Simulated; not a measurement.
# C5H9NSi2 at 3 levels of theory: results, times and hardware

C5H9NSi2 (SMILES C#CC1=C[SiH2]N([SiH3])C1) has 17 atoms, and is taken here as neutral and with spin multiplicity 1. A run at the CCSD(T)/def2-SVP level (165 basis functions) took 57 s, on 4 threads of an Arm Neoverse V1. Every run below took under a minute.

Neighbour distances include: Si–N 1.75 to 1.76 Å, Si–C 1.87 Å, C–N 1.47 Å, C–C 1.21 to 1.52 Å. Single points, computed with an electronic-structure code. Hardware for each run: 4 threads of an Arm Neoverse V1.
- MP2 (def2-TZVPP, 396 functions; 16 frozen orbitals): 19 s; energy −828.20192 hartree, correlation energy −1.22906 hartree
- CCSD(T) (def2-SVP, 165 functions; 16 frozen orbitals): 57 s; energy −827.60709 hartree, correlation energy −1.11903 hartree

No ratio is drawn from the two times, since the runs differ in settings.

Another geometry was used too. Neighbour distances include: Si–N 1.73 to 1.74 Å, Si–C 1.87 Å, C–N 1.45 Å, C–C 1.20 to 1.50 Å. Single point, run with an electronic-structure code. Settings: def2-SVP (165 functions); no search from other starts. r²SCAN-D4 took 2.8 s on 4 threads of an Arm Neoverse V1. Result: energy −829.05944 hartree.

The CCSD(T)/def2-SVP run was launched with `dft run input.yaml --threads 4 --pin off --max-ram 7830MiB --events-out events.jsonl --progress --plain --runs-dir runs`.

Each time is the wall time of a single run on a shared host, where other jobs can slow it. The times of the program are those of a development build of December 2026. Unless noted, its times include a search for a lower state from other starts. The results hold for the settings shown, and need not be converged.
